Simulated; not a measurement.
# What r²SCAN and CCSD(T) cost for CH10N2Si3

CH10N2Si3 (SMILES C=N[SiH2]N([SiH3])[SiH3]) has 16 atoms, and is taken here as neutral and with spin multiplicity 1. A run at the CCSD(T)/def2-SVP level (146 basis functions) needed 20 s, on 4 threads of an Arm Neoverse V1. Every run below took under a minute.

Neighbour distances: Si–N 1.76 to 1.77 Å, C–N 1.27 Å, Si–H 1.50 to 1.51 Å, C–H 1.12 Å. Single points, computed with an electronic-structure code. Each one ran with 4 threads of an Arm Neoverse V1.

| Method | Basis | Energy (hartree) | Correlation energy (hartree) | Wall time | Notes |
| --- | --- | --- | --- | --- | --- |
| MP2 | def2-TZVPP (359 functions) | −1020.49545 | −0.94608 | 9.6 s | 18 frozen orbitals |
| CCSD(T) | def2-SVP (146 functions) | −1019.92475 | −0.86687 | 20 s | 18 frozen orbitals |

No cost ratio is given, since the runs differ in settings.

Another geometry was used too. Neighbour distances: Si–N 1.73 to 1.75 Å, C–N 1.25 Å, Si–H 1.46 to 1.47 Å, C–H 1.09 Å. Single point, computed with an electronic-structure code. Settings: def2-SVP (146 functions); no search from other starts. r²SCAN-D4 took 2.2 s on 4 threads of an Arm Neoverse V1. Result: energy −1021.58388 hartree.

The CCSD(T)/def2-SVP run was launched with `dft run input.yaml --threads 4 --pin off --max-ram 7830MiB --events-out events.jsonl --progress --plain --runs-dir runs`.

Each time is the wall time of a single run on a host shared with other jobs, which makes it rough. The program was a development build of December 2026, and later builds may differ in speed. Unless noted, its times include a search for a lower state from other starts. The results hold for the settings shown, and need not be converged.
